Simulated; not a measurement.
# How long does r²SCAN take for MoPbO4?

The system is a crystal of composition MoPbO4. A relaxation of cell and atoms at the r²SCAN+rVV10 level (6 atoms, 6×6×6 k mesh) took 4.8 min, on 2 threads of an AMD EPYC 7R43 (Zen 3). Every run below took under ten minutes.

Starting cell: 6 atoms, space group I-4, edges of 6.725 Å, angles of 120.9°, 120.9° and 88.5°, 35.36 Å³ per atom. Relaxation of cell and atoms, computed with an electronic-structure code. Further output: fields on a grid. Settings: plane waves to 500 eV with PAW; a 6×6×6 k mesh; no spin polarisation. r²SCAN+rVV10 took 4.8 min on 2 threads of an AMD EPYC 7R43 (Zen 3). Result: relaxed volume 33.14 Å³/atom, gap 3.71 eV.

Starting cell: 6 atoms, space group P1, edges of 6.633, 6.715 and 6.849 Å, angles of 121.7°, 120.8° and 88.3°, 35.12 Å³ per atom. Relaxation of cell and atoms, computed with an electronic-structure code. Further output: fields on a grid. Settings: plane waves to 420 eV with PAW; a 4×4×4 k mesh; no spin polarisation. PBEsol took 5.1 min on 2 threads of an AMD EPYC 7R43 (Zen 3). Result: relaxed volume 16.94 Å³/atom, gap 3.39 eV.

The r²SCAN+rVV10 run was launched with `dft run input.yaml --threads 2 --pin off --max-ram 2211MiB --backend cpu --events-out ev --progress --plain --runs-dir out`.

Each time is the wall time of a single run on a host shared with other jobs, which makes it rough. The times of the program are those of a development build of December 2026. Gaps are read on the k mesh, which can miss the band edges. The results hold for the settings shown, and need not be converged.
